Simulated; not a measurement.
# C2H6AlLiO at 2 levels of theory: results, times and hardware

C2H6AlLiO (SMILES [Li][Al]([OH])[CH2]C) has 11 atoms, and is taken here as neutral and with spin multiplicity 1. A run at the r²SCAN-D4/def2-SVP level (99 basis functions) took 1.8 s, on 2 threads of an Arm Neoverse V1. Every run below took under ten seconds.

Neighbour distances include: Al–O 1.66 Å, Al–C 2.09 Å, Li–Al 2.45 Å, C–C 1.53 Å. Single points, run with an electronic-structure code. Each one ran with 2 threads of an Arm Neoverse V1.

| Method | Basis | Energy (hartree) | Wall time | Notes |
| --- | --- | --- | --- | --- |
| r²SCAN-D4 | def2-SVP (99 functions) | −404.69391 | 1.8 s | no search from other starts |
| HF | STO-3G (35 functions) | −398.50312 | 0.14 s |  |

No ratio is drawn from the two times, since the runs differ in settings.

The r²SCAN-D4/def2-SVP run was launched with `dft run input.yaml --threads 2 --pin off --max-ram 4350MiB --events-out events.jsonl --progress --plain --runs-dir runs`.

Times are wall-clock times, each measured once on a host shared with other jobs, which makes it rough. The program was a development build of December 2026, and later builds may differ in speed. Unless noted, its times include a search for a lower state from other starts. Results belong to these settings; their convergence is not shown here.
